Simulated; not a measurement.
# How long does B3LYP take for C2H7BOSi?

C2H7BOSi (SMILES OC1CB[SiH2]1) has 12 atoms, and is taken here as neutral and with spin multiplicity 1. A geometry optimisation at the B3LYP-D4/def2-SVP level (109 basis functions) finished in 61 s, on 2 threads of an Arm Neoverse V2. Every run below took under five minutes.

Neighbour distances at the start include: Si–C 1.84 Å, B–Si 1.95 Å, C–O 1.35 Å, C–C 1.51 Å. Geometry optimisations, computed with an electronic-structure code. Settings: def2-SVP (109 functions).
- PBE-D4: 53 s on 2 threads of an Arm Neoverse V1; energy −469.31649 hartree, dipole 0.87 D
- B3LYP-D4: 61 s on 2 threads of an Arm Neoverse V2; energy −469.73088 hartree, dipole 0.89 D

No ratio is drawn from the two times, since the runs differ in hardware and settings.

The B3LYP-D4 run was launched with `dft run input.yaml --threads 2 --pin off --max-ram 3072MiB --backend cpu --events-out ev --progress --plain --runs-dir out`.

Times are wall-clock times, each measured once on a shared host, where other jobs can slow it. The times of the program are those of a development build of December 2026. Unless noted, its times include a search for a lower state from other starts. The results hold for the settings shown, and need not be converged.
